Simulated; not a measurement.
# How long does r²SCAN take for GePNH3F?

GePNH3F (SMILES N[PH]#[Ge][F]) has 7 atoms, and is taken here as neutral and with spin multiplicity 1. A run at the r²SCAN-D4/def2-SVP level (93 basis functions) needed 0.85 s, on 2 threads of an Intel Xeon 6975P-C (Granite Rapids). Every run below took under ten seconds.

Neighbour distances include: Ge–P 2.40 Å, Ge–F 1.83 Å, P–N 1.73 Å, P–H 1.41 Å. Single points, computed with an electronic-structure code. Each one ran with 2 threads of an Intel Xeon 6975P-C (Granite Rapids).

| Method | Basis | Energy (hartree) | HOMO–LUMO gap (eV) | Wall time | Notes |
| --- | --- | --- | --- | --- | --- |
| r²SCAN-D4 | def2-SVP (93 functions) | −2574.17769 | 1.75 | 0.85 s | no search from other starts |
| HF | STO-3G (40 functions) | −2542.14407 | – | 0.14 s |  |

No ratio is drawn from the two times, since the runs differ in settings.

The r²SCAN-D4/def2-SVP run was launched with `dft run input.yaml --threads 2 --pin off --max-ram 4350MiB --events-out events.jsonl --progress --plain --runs-dir runs`.

Each time is the wall time of a single run on a host shared with other jobs, which makes it rough. The program was a development build of December 2026, and later builds may differ in speed. Unless noted, its times include a search for a lower state from other starts. Results belong to these settings; their convergence is not shown here.
